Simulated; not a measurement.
# The cost of calculations on C2H6ClGaSi

C2H6ClGaSi (SMILES C=C(Cl)[SiH2][GaH2]) has 11 atoms, and is taken here as neutral and with spin multiplicity 3, which need not be its ground state. A run at the B97M-V/def2-TZVPP level (278 basis functions) needed 1.8 min, on 4 threads of an Arm Neoverse V1.

Neighbour distances include: Ga–Si 2.41 Å, C–Cl 1.74 Å, Si–C 1.88 Å, C–C 1.33 Å. Single points, run with an electronic-structure code. Settings: unrestricted. Each run used 4 threads of an Arm Neoverse V1.

| Method | Basis | Energy (hartree) | Wall time |
| --- | --- | --- | --- |
| SVWN5 | ANO-RCC-VTZP (255 functions) | −2768.81249 | 22 s |
| B97M-V | def2-TZVPP (278 functions) | −2753.69237 | 1.8 min |

No cost ratio is given, since the runs differ in settings.

The B97M-V/def2-TZVPP run was launched with `dft run in.yaml --threads 4 --pin off --events-out ev --progress --plain --max-ram 10444MiB`.

Each time is the wall time of a single run on a host shared with other jobs, which makes it rough. The times of the program are those of a development build of December 2026. Unless noted, its times include a search for a lower state from other starts. The results hold for the settings shown, and need not be converged.
